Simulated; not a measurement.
# Si2H4OClF: results and run times by method

Si2H4OClF (SMILES O[SiH](Cl)[SiH2]F) has 9 atoms, and is taken here as neutral and with spin multiplicity 1. A run at the CCSD(T)/def2-TZVPP level (244 basis functions) finished in 69 s, on 4 threads of an Intel Xeon Platinum 8488C (Sapphire Rapids). Every run below took under five minutes.

Neighbour distances include: Si–Cl 2.06 Å, Si–Si 2.35 Å, Si–F 1.61 Å, Si–O 1.64 Å. Single points, run with an electronic-structure code. Hardware for each run: 4 threads of an Intel Xeon Platinum 8488C (Sapphire Rapids).

| Method | Basis | Energy (hartree) | Correlation energy (hartree) | HOMO–LUMO gap (eV) | Dipole (D) | Wall time | Notes |
| --- | --- | --- | --- | --- | --- | --- | --- |
| LDA | def2-TZVPP (244 functions) | −1211.93078 | – | 4.64 | – | 1.4 s |  |
| revPBE-D4 | def2-TZVPP (244 functions) | −1216.67973 | – | 4.88 | – | 1.5 s |  |
| B97M-V | def2-TZVPP (244 functions) | −1216.60410 | – | 5.32 | – | 6.5 s |  |
| r²SCAN-D4 | def2-TZVPP (244 functions) | −1216.77328 | – | 5.40 | 0.95 | 4.7 s | also forces |
| BHLYP-D4 | def2-TZVPP (244 functions) | −1216.87353 | – | 9.00 | – | 3.1 s |  |
| HSE06-D4 | def2-TZVPP (244 functions) | −1216.33646 | – | 6.14 | – | 3.3 s |  |
| PBE0-D4 | def2-TZVPP (244 functions) | −1216.36517 | – | 6.91 | – | 3.5 s |  |
| B2PLYP | def2-TZVPP (244 functions) | −1216.46099 | – | – | – | 3.8 s | 17 frozen orbitals |
| MP2 | def2-QZVPP (444 functions) | −1215.31889 | −0.99950 | – | – | 14 s | 17 frozen orbitals |
| RPA@PBE | def2-TZVPP (244 functions) | −1215.70038 | −1.49261 | – | – | 3.9 s | 17 frozen orbitals |
| CCSD(T) | def2-TZVPP (244 functions) | −1215.27406 | −0.99450 | – | – | 69 s | 17 frozen orbitals |

At the same numerical settings on the same kind of machine, B2PLYP/def2-TZVPP took about 2.8 times as long as LDA/def2-TZVPP, RPA@PBE/def2-TZVPP about 2.9 times and CCSD(T)/def2-TZVPP about 50 times. No ratio to LDA/def2-TZVPP is drawn for r²SCAN-D4/def2-TZVPP or MP2/def2-QZVPP, since the runs differ in settings.

Each time is the wall time of a single run on a host shared with other jobs, which makes it rough. The times of the program are those of a development build of December 2026. Unless noted, its times include a search for a lower state from other starts. The results hold for the settings shown, and need not be converged.
